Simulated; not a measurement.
# NbSeBr3: results and run times by method

NbSeBr3 has 5 atoms, and is taken here with a charge of +1 and with spin multiplicity 2. A run at the PBE0-D4/def2-TZVP level (232 basis functions) took 65 s, on 2 threads of an AMD EPYC 7R13 (Zen 3).

Neighbour distances: Nb–Br 2.41 Å, Nb–Se 2.25 Å. Single points, computed with an electronic-structure code. Settings: def2-TZVP (232 functions); unrestricted; no search from other starts; core potential. Each one ran with 2 threads of an AMD EPYC 7R13 (Zen 3).
- PBE-D4 (started from an earlier run): 30 s; energy −10179.45438 hartree
- PBE0-D4: 65 s; energy −10179.73629 hartree
- ωB97X-V (started from an earlier run): 2.8 min; energy −10179.92308 hartree

No ratio to PBE-D4 is drawn for PBE0-D4 or ωB97X-V, because of different settings or a start from an earlier run.

The PBE0-D4 run was launched with `dft run in.yaml --threads 2 --pin off --events-out ev --progress --plain --max-ram 32768MiB --backend cpu`.

Times are wall-clock times, each measured once on a shared host, where other jobs can slow it. The program was a development build of December 2026, and later builds may differ in speed. Results belong to these settings; their convergence is not shown here.
